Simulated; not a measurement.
# C2H5AlFGa: results and run times by method

C2H5AlFGa has 10 atoms, and is taken here as neutral and with spin multiplicity 1. A run at the CCSD(T)/def2-SVP level (117 basis functions) finished in 12 s, on 2 threads of an Arm Neoverse V2. Every run below took under a minute.

Neighbour distances: Ga–C 2.05 Å, Al–F 1.69 Å, Al–C 1.92 to 1.95 Å, C–H 1.10 to 1.11 Å. Single points, run with an electronic-structure code. Hardware for each run: 2 threads of an Arm Neoverse V2.
- PBE0 (def2-TZVPD, 256 functions; also forces): 9.9 s; energy −2345.95431 hartree, HOMO–LUMO gap 4.38 eV, dipole 2.25 D
- MP2 (def2-TZVPP, 253 functions; 17 frozen orbitals): 6.3 s; energy −2344.30402 hartree, correlation energy −0.88151 hartree
- CCSD(T) (def2-SVP, 117 functions; 17 frozen orbitals): 12 s; energy −2343.65345 hartree, correlation energy −0.77996 hartree

No ratio to PBE0/def2-TZVPD is drawn for MP2/def2-TZVPP or CCSD(T)/def2-SVP, since the runs differ in settings.

Another geometry was used too. Neighbour distances: Ga–C 2.15 Å, Al–F 1.67 Å, Al–C 1.97 to 2.00 Å, C–H 1.09 to 1.11 Å. Single point, computed with an electronic-structure code. Settings: def2-SVP (117 functions); no search from other starts. r²SCAN-D4 took 2.0 s on 2 threads of an Arm Neoverse V2. Result: energy −2345.83509 hartree.

The CCSD(T)/def2-SVP run was launched with `dft run input.yaml --threads 2 --pin off --max-ram 4350MiB --events-out events.jsonl --progress --plain --runs-dir runs`.

Each time is the wall time of a single run on a shared host, where other jobs can slow it. The program was a development build of December 2026, and later builds may differ in speed. Unless noted, its times include a search for a lower state from other starts. The results hold for the settings shown, and need not be converged.
